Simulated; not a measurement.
# The cost of calculations on Ga3Al3N2

The system is a crystal of composition Ga3Al3N2. A run at the r²SCAN level (8 atoms, 12×12×2 k mesh) took 44 s, on 1 thread of an Intel Xeon at 2.5 GHz (Skylake/Cascade Lake). Every run below took under five minutes.

Cell: 8 atoms, space group P-3m1, edges of 2.925, 2.925 and 14.362 Å, angles of 90°, 90° and 120°, 13.30 Å³ per atom. Single points with forces and stress, computed with an electronic-structure code. Settings: a 12×12×2 k mesh; no spin polarisation. Each run used 1 thread of an Intel Xeon at 2.5 GHz (Skylake/Cascade Lake).

| Method | Basis | Gap (eV) | Pressure (GPa) | Largest force (eV/Å) | Wall time | Notes |
| --- | --- | --- | --- | --- | --- | --- |
| PBE | PAW, 420 eV | none | 0.0 | 0.002 | 3.1 min | also bands on a path, DOS, Bader charges, populations and fields on a grid |
| r²SCAN | PAW, 500 eV | none | −4.4 | 0.083 | 44 s |  |

No ratio is drawn from the two times, since the runs differ in settings.

The r²SCAN run was launched with `dft run input.yaml --threads 1 --pin off --max-ram 2560MiB --backend cpu --events-out ev --progress --plain --runs-dir out`.

Times are wall-clock times, each measured once on a shared host, where other jobs can slow it. The times of the program are those of a development build of December 2026. Results belong to these settings; their convergence is not shown here.
